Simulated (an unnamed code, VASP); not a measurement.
# BeSiSb2: results and run times by method

The system is a crystal of composition BeSiSb2. A run at the HSE06 level (8 atoms, 4×4×2 k mesh) needed 36 s in the unnamed code, on one NVIDIA H100 GPU and 2 threads of an AMD EPYC 7R13 (Zen 3).

Cell: 8 atoms, space group P-4m2, edges of 4.168, 4.168 and 11.438 Å, angles of 90°, 24.84 Å³ per atom. Single points with forces, stress and bands on a path, run with the unnamed code. Settings: no spin polarisation.
- PBE (plane waves to 420 eV with PAW; 6×6×2 mesh; also fields on a grid): 20 s on 2 threads of an AMD EPYC 7R13 (Zen 3); no gap, pressure 1.1 GPa, largest force 0.185 eV/Å
- r²SCAN (plane waves to 500 eV with PAW; 6×6×2 mesh; also fields on a grid): 14 s on 2 threads of an AMD EPYC 7R13 (Zen 3); no gap, pressure 0.0 GPa, largest force 0.002 eV/Å
- HSE06 (plane waves to 420 eV with PAW; 4×4×2 mesh): 36 s on one NVIDIA H100 GPU and 2 threads of an AMD EPYC 7R13 (Zen 3); gap 0.04 eV, pressure −0.6 GPa, largest force 0.056 eV/Å

No ratio to PBE is drawn for r²SCAN or HSE06, since the runs differ in hardware or settings.

Starting cell: 4 atoms, space group P-4m2, edges of 4.144, 4.144 and 5.802 Å, angles of 90°, 24.91 Å³ per atom. Relaxations of cell and atoms, computed with VASP 6.6.1. Settings: plane waves to 600 eV with PAW (Be, Sb, Si); a 6×6×4 k mesh; no spin polarisation. Each one ran with 1 MPI rank on an Intel Xeon.
- PBEsol: relaxed volume 24.24 Å³/atom, no gap
- r²SCAN: relaxed volume 24.66 Å³/atom, gap 0.07 eV

The cell relaxes to 24.66 Å³ per atom with r²SCAN, against 24.24 with PBEsol. r²SCAN includes a first step with PBE.

Each step of the r²SCAN (VASP) run was launched with `mpirun -np 1 vasp_std > vasp.out`.

Each time is the wall time of a single run on a shared host, where other jobs can slow it. Other jobs may have used the GPU too. The unnamed code was a development build of December 2026, and later builds may differ in speed. Gaps are read on the k mesh, which can miss the band edges. The results hold for the settings shown, and need not be converged.
